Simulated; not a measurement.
# Timings for Li4ZrN2: PBE and r²SCAN

The system is a crystal of composition Li4ZrN2. A run at the r²SCAN level (7 atoms, 12×12×12 k mesh) needed 29 s, on 1 thread of an AMD EPYC 9R45 (Zen 5). Every run below took under five minutes.

Cell: 7 atoms, space group R-3m, edges of 12.234 Å, angles of 15.2°, 15.66 Å³ per atom. Single points with forces and stress, run with an electronic-structure code. Settings: a 12×12×12 k mesh; no spin polarisation. Hardware for each run: 1 thread of an AMD EPYC 9R45 (Zen 5).
- PBE (plane waves to 420 eV with PAW; also bands on a path, DOS, Bader charges, populations and fields on a grid): 2.2 min; no gap, pressure 0.0 GPa, largest force 0.000 eV/Å
- r²SCAN (plane waves to 500 eV with PAW): 29 s; no gap, pressure −0.4 GPa, largest force 0.118 eV/Å

No ratio is drawn from the two times, since the runs differ in settings.

The r²SCAN run was launched with `dft run input.yaml --threads 1 --pin off --max-ram 2560MiB --backend cpu --events-out ev --progress --plain --runs-dir out`.

Times are wall-clock times, each measured once on a shared host, where other jobs can slow it. The program was a development build of December 2026, and later builds may differ in speed. The results hold for the settings shown, and need not be converged.
